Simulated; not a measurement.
# What PBE and PBE0 cost for AlSiN2H8F

AlSiN2H8F has 13 atoms, and is taken here as neutral and with spin multiplicity 1. A geometry optimisation at the PBE0-D4/def2-SVP level (118 basis functions) needed 24 s, on 4 threads of an Arm Neoverse V1. Every run below took under a minute.

Neighbour distances at the start: Al–F 1.68 Å, Al–N 1.76 to 1.77 Å, Si–H 1.48 to 1.50 Å, N–H 1.01 Å. No bond of normal length joins AlN2H4F and SiH4, which come within 2.13 Å. Geometry optimisation, computed with an electronic-structure code. Settings: def2-SVP (118 functions). PBE0-D4 took 24 s on 4 threads of an Arm Neoverse V1. Result: energy −745.42252 hartree, dipole 2.67 D.

Neighbour distances at the start: Al–F 1.75 Å, Al–N 1.78 to 1.79 Å, Si–H 1.46 to 1.51 Å, N–H 1.02 Å. No bond of normal length joins AlN2H4F and SiH4, which come within 2.19 Å. Geometry optimisation, computed with an electronic-structure code. Settings: cc-pVDZ (118 functions). PBE took 33 s on 2 threads of an AMD EPYC 9R45 (Zen 5). Result: energy −745.66786 hartree, dipole 2.72 D.

The PBE0-D4/def2-SVP run was launched with `dft run input.yaml --threads 4 --pin off --max-ram 5120MiB --backend cpu --events-out ev --progress --plain --runs-dir out`.

Each time is the wall time of a single run on a shared host, where other jobs can slow it. The program was a development build of December 2026, and later builds may differ in speed. Unless noted, its times include a search for a lower state from other starts. Results belong to these settings; their convergence is not shown here.
